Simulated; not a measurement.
The cost of calculations on C10H14F2MnO4

C10H14F2MnO4 has 31 atoms, and is taken here with a charge of +1 and with spin multiplicity 3, which need not be its ground state. A run at the PBE0-D4/def2-TZVP level (625 basis functions) took 27 s, on one NVIDIA H100 GPU and 2 threads of an AMD EPYC 7R13 (Zen 3). Every run below took under a minute.

Neighbour distances include: Mn–F 1.76 Å, Mn–O 1.93 to 1.95 Å, C–O 1.28 Å, C–C 1.41 to 1.51 Å. Single points, computed with an electronic-structure code. Settings: def2-TZVP (625 functions); unrestricted; no search from other starts; density fitting. Each one ran with one NVIDIA H100 GPU and 2 threads of an AMD EPYC 7R13 (Zen 3).

Method      Energy (hartree)  Wall time  Notes
PBE-D4      −2040.14039       14 s       started from an earlier run
revPBE-D4   −2041.06298       14 s       started from an earlier run
r²SCAN-D4   −2040.88630       11 s       started from an earlier run
HF          −2035.13635       18 s       started from an earlier run
PBE0-D4     −2040.11008       27 s
r²SCAN0-D4  −2040.66813       31 s       started from an earlier run

No ratio to PBE-D4 is drawn for r²SCAN-D4, PBE0-D4 or r²SCAN0-D4, because of different settings or a start from an earlier run. ⟨S²⟩ of the unrestricted determinant reaches 4.46, against 2.00 for a pure spin state.

The PBE0-D4 run was launched with:
    dft run in.yaml --threads 2 --pin off --events-out ev --progress --plain --max-ram 32768MiB --backend cuda --devices 0, --max-vram 18GiB

Each time is the wall time of a single run on a shared host, where other jobs can slow it. Other jobs may have used the GPU too. The program was a development build of December 2026, and later builds may differ in speed. The results hold for the settings shown, and need not be converged.
